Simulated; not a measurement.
What PBE and PBE0 cost for C4H10Cl2GeO2

C4H10Cl2GeO2 has 19 atoms, and is taken here with a charge of −1 and with spin multiplicity 2. A run at the PBE0-D4/def2-TZVP level (368 basis functions) finished in 42 s, on 4 threads of an Arm Neoverse V1.

Neighbour distances include: Ge–Cl 2.15 Å, Ge–O 1.74 Å, C–O 1.42 Å, C–C 1.51 Å. Single points, computed with an electronic-structure code. Settings: def2-TZVP (368 functions); unrestricted; no search from other starts. Hardware for each run: 4 threads of an Arm Neoverse V1.

Method   Energy (hartree)  Wall time  Notes
PBE-D4   −3305.50877       15 s       started from an earlier run
LC-ωPBE  −3305.84038       21 s       started from an earlier run
PBE0-D4  −3305.65389       42 s

No ratio to PBE-D4 is drawn for LC-ωPBE or PBE0-D4, because of different settings or a start from an earlier run. The highest filled level lies above zero in at least one run, where the extra charge is then held only by the finite basis.

The PBE0-D4 run was launched with:
    dft run in.yaml --threads 4 --pin off --events-out ev --progress --plain --max-ram 6963MiB

Times are wall-clock times, each measured once on a host shared with other jobs, which makes it rough. The program was a development build of December 2026, and later builds may differ in speed. The results hold for the settings shown, and need not be converged.
